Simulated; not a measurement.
# Timings for K3Fe2O4: PBE and r²SCAN

The system is a crystal of composition K3Fe2O4. A run at the r²SCAN+U level (18 atoms, 4×4×4 k mesh) needed 29 s, on 6 threads of an Intel Xeon Platinum 8488C (Sapphire Rapids). Every run below took under a minute.

Cell: 18 atoms, space group Fddd, edges of 10.310, 9.092 and 6.434 Å, angles of 81.3°, 60.7° and 38.1°, 16.22 Å³ per atom. Single points with forces and stress, computed with an electronic-structure code. Settings: a 4×4×4 k mesh.

| Method | Basis | Gap (eV) | Pressure (GPa) | Largest force (eV/Å) | Net moment (μB) | Wall time | Hardware | Notes |
| --- | --- | --- | --- | --- | --- | --- | --- | --- |
| PBE | PAW, 420 eV | none | 0.4 | 0.090 | 18.00 | 45 s | 4 threads, Arm Neoverse V2 | spin-polarised; also populations |
| r²SCAN+U | PAW (an earlier set), 500 eV | none | −5.0 | 0.600 | – | 29 s | 6 threads, Intel Xeon Platinum 8488C (Sapphire Rapids) | U = 3.1 eV on Fe; no spin polarisation |

No ratio is drawn from the two times, since the runs differ in hardware and settings.

The r²SCAN+U run was launched with `dft run input.yaml --threads 6 --pin off --max-ram 14336MiB --backend cpu --events-out ev --progress --plain --runs-dir out`.

Times are wall-clock times, each measured once on a host shared with other jobs, which makes it rough. The program was a development build of December 2026, and later builds may differ in speed. With spin, its times can include a search for a lower state. Some runs may not have reached the lowest state. Results belong to these settings; their convergence is not shown here.
